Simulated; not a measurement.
# C2H6BNO at 8 levels of theory: results, times and hardware

C2H6BNO (SMILES BOC(=C)N) has 11 atoms, and is taken here as neutral and with spin multiplicity 1. A run at the CCSD(T)/def2-TZVPP level (239 basis functions) finished in 1.7 min, on 4 threads of an Arm Neoverse V1. Every run below took under five minutes.

Neighbour distances include: C–O 1.37 Å, B–O 1.35 Å, C–N 1.38 Å, C–C 1.33 Å. Single points, run with an electronic-structure code. Hardware for each run: 4 threads of an Arm Neoverse V1.

| Method | Basis | Energy (hartree) | Correlation energy (hartree) | HOMO–LUMO gap (eV) | Dipole (D) | Wall time | Notes |
| --- | --- | --- | --- | --- | --- | --- | --- |
| PBE-D4 | def2-TZVPP (239 functions) | −234.45771 | – | 3.42 | 2.19 | 2.0 s | also forces |
| r²SCAN-D4 | def2-TZVPP (239 functions) | −234.61399 | – | 3.91 | 2.19 | 3.7 s | also forces |
| B3LYP-D4 | def2-TZVPP (239 functions) | −234.77090 | – | 5.01 | 2.17 | 3.4 s | also forces |
| PBE0-D4 | def2-TZVPP (239 functions) | −234.47393 | – | 5.45 | – | 2.0 s |  |
| ωB97X-V | def2-TZVPP (239 functions) | −234.67259 | – | 9.82 | – | 6.0 s |  |
| B2PLYP | def2-TZVPP (239 functions) | −234.55679 | – | – | – | 4.1 s | 5 frozen orbitals |
| MP2 | def2-QZVPP (465 functions) | −234.26890 | −0.92988 | – | – | 17 s | 5 frozen orbitals |
| CCSD(T) | def2-TZVPP (239 functions) | −234.26726 | −0.93944 | – | – | 1.7 min | 5 frozen orbitals |

At the same numerical settings on the same kind of machine, r²SCAN-D4/def2-TZVPP took about 1.9 times as long as PBE-D4/def2-TZVPP, and B3LYP-D4/def2-TZVPP about 1.7 times. No ratio to PBE-D4/def2-TZVPP is drawn for the other higher levels, since the runs differ in settings.

The CCSD(T)/def2-TZVPP run was launched with `dft run in.yaml --threads 4 --pin off --events-out ev --progress --plain --max-ram 10444MiB`.

Each time is the wall time of a single run on a shared host, where other jobs can slow it. The program was a development build of December 2026, and later builds may differ in speed. Unless noted, its times include a search for a lower state from other starts. Results belong to these settings; their convergence is not shown here.
